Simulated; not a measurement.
# AgNH3Cl: results and run times by method

AgNH3Cl has 6 atoms, and is taken here with a charge of +1 and with spin multiplicity 2. A run at the CCSD(T)/def2-QZVPP level (305 basis functions) finished in 67 s, on one NVIDIA H100 GPU and 2 threads of an AMD EPYC 7R13 (Zen 3). Every run below took under ten minutes.

Neighbour distances: Ag–Cl 2.27 Å, Ag–N 2.16 Å, N–H 1.01 Å. Single points, computed with an electronic-structure code. Settings: unrestricted; core potential.

| Method | Basis | Energy (hartree) | Correlation energy (hartree) | Wall time | Hardware | Notes |
| --- | --- | --- | --- | --- | --- | --- |
| PBE-D4 | def2-TZVPP (171 functions) | −663.29344 | – | 4.0 min | 2 threads, AMD EPYC 7R13 (Zen 3) |  |
| r²SCAN-D4 | def2-TZVPP (171 functions) | −663.52251 | – | 5.1 min | 2 threads, AMD EPYC 7R13 (Zen 3) |  |
| B3LYP-D4 | def2-TZVPP (171 functions) | −663.60774 | – | 32 s | 2 threads, AMD EPYC 7R13 (Zen 3) |  |
| PBE0-D4 | def2-TZVPP (171 functions) | −663.31101 | – | 80 s | 2 threads, AMD EPYC 7R13 (Zen 3) |  |
| ωB97M-V | def2-TZVPP (171 functions) | −663.41050 | – | 3.2 min | 2 threads, AMD EPYC 7R13 (Zen 3) |  |
| B2PLYP | def2-TZVPP (171 functions) | −663.26978 | – | 60 s | 2 threads, AMD EPYC 7R13 (Zen 3) | 6 frozen orbitals |
| CCSD(T) | def2-TZVPP (171 functions) | −662.72570 | −1.09506 | 22 s | 1 × NVIDIA H100 + 2 threads, AMD EPYC 7R13 (Zen 3) | 6 frozen orbitals |
| CCSD(T) | def2-QZVPP (305 functions) | −662.86009 | −1.21182 | 67 s | 1 × NVIDIA H100 + 2 threads, AMD EPYC 7R13 (Zen 3) | 6 frozen orbitals |

No ratio to PBE-D4/def2-TZVPP is drawn for the higher levels, because of different hardware or settings or searches for a lower state.

The CCSD(T)/def2-QZVPP run was launched with `dft run in.yaml --threads 2 --pin off --events-out ev --progress --plain --max-ram 22528MiB --backend cuda --devices 0, --max-vram 18GiB`.

Times are wall-clock times, each measured once on a host shared with other jobs, which makes it rough. Other jobs may have used the GPU too. The times of the program are those of a development build of December 2026. Unless noted, its times include a search for a lower state from other starts. The results hold for the settings shown, and need not be converged.
